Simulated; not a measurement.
# Timings for Ta2O4: PBE, PBE0 and more

Ta2O4 has 6 atoms, and is taken here as neutral and with spin multiplicity 1. A run at the PBE0-D4/def2-TZVP level (204 basis functions) needed 4.4 s, on 4 threads of an Arm Neoverse V2. Every run below took under ten seconds.

Neighbour distances: Ta–Ta 2.73 Å, Ta–O 1.71 to 1.94 Å. Single points, computed with an electronic-structure code. Settings: def2-TZVP (204 functions); no search from other starts; core potential. Each one ran with 4 threads of an Arm Neoverse V2.

| Method | Energy (hartree) | HOMO–LUMO gap (eV) | Wall time | Notes |
| --- | --- | --- | --- | --- |
| PBE-D4 | −415.07177 | 0.68 | 2.5 s | started from an earlier run |
| r²SCAN-D4 | −415.20553 | 0.71 | 4.9 s | started from an earlier run |
| PBE0-D4 | −414.92459 | 1.71 | 4.4 s |  |

No ratio to PBE-D4 is drawn for r²SCAN-D4 or PBE0-D4, because of different settings or a start from an earlier run.

The PBE0-D4 run was launched with `dft run in.yaml --threads 4 --pin off --events-out ev --progress --plain --max-ram 4787MiB`.

Times are wall-clock times, each measured once on a shared host, where other jobs can slow it. The times of the program are those of a development build of December 2026. Results belong to these settings; their convergence is not shown here.
